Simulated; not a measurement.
Timings for In9Ga7P16: PBEsol and HSE06

The system is a periodic cell of composition In9Ga7P16. A run at the HSE06+SOC level (128 atoms, 1×1×1 k mesh) finished in 25 min, on one NVIDIA GB200 GPU and 8 threads of an Arm Neoverse V2.

Cell: 128 atoms, space group P1, edges of 16.080 Å, angles of 60°, 22.97 Å³ per atom. Single point with forces, populations and analysis of states, computed with an electronic-structure code. Settings: plane waves to 420 eV with PAW; a 1×1×1 k mesh; noncollinear spin. HSE06+SOC took 25 min on one NVIDIA GB200 GPU and 8 threads of an Arm Neoverse V2. Result: gap 1.79 eV, largest force 0.155 eV/Å.

Starting cell: 128 atoms, space group P1, edges of 16.079 Å, angles of 60°, 22.96 Å³ per atom. Relaxation of the atoms and part of the cell, computed with an electronic-structure code. Further output: populations. Settings: plane waves to 420 eV with PAW; a 1×1×1 shifted k mesh; no spin polarisation. PBEsol took 8.6 s on one NVIDIA GB200 GPU and 8 threads of an Arm Neoverse V2. Result: relaxed volume 22.97 Å³/atom, gap 1.53 eV.

The HSE06+SOC run was launched with:
    dft run in.yaml --threads 8 --pin off --max-ram 118750MiB --runs-dir r --events-out ev --progress --plain --backend cuda --devices 0, --max-vram 170GiB

Times are wall-clock times, each measured once on a host shared with other jobs, which makes it rough. Other jobs may have used the GPU too. The times of the program are those of a development build of December 2026. With spin, its times can include a search for a lower state. Gaps are read on the k mesh, which can miss the band edges. Results belong to these settings; their convergence is not shown here.
